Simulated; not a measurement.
# WNF3: results and run times by method

WNF3 has 5 atoms, and is taken here with a charge of −1 and with spin multiplicity 2. A run at the PBE0-D4/def2-TZVPD level (200 basis functions) finished in 10 s, on 4 threads of an Arm Neoverse V2, building on an earlier run. Every run below took under a minute.

Neighbour distances: W–F 1.86 Å, W–N 1.65 Å. Single points, computed with an electronic-structure code. Settings: def2-TZVPD (200 functions); unrestricted; no search from other starts; core potential; started from an earlier run. Hardware for each run: 4 threads of an Arm Neoverse V2.
- PBE-D4: 11 s; energy −421.43645 hartree
- r²SCAN-D4: 35 s; energy −421.61321 hartree
- PBE0-D4: 10 s; energy −421.36093 hartree

No ratio to PBE-D4 is drawn for r²SCAN-D4 or PBE0-D4, because of a start from an earlier run. The highest filled level lies above zero in at least one run, where the extra charge is then held only by the finite basis.

The PBE0-D4 run was launched with `dft run in.yaml --threads 4 --pin off --events-out ev --progress --plain --max-ram 3916MiB`.

Each time is the wall time of a single run on a host shared with other jobs, which makes it rough. The times of the program are those of a development build of December 2026. Results belong to these settings; their convergence is not shown here.
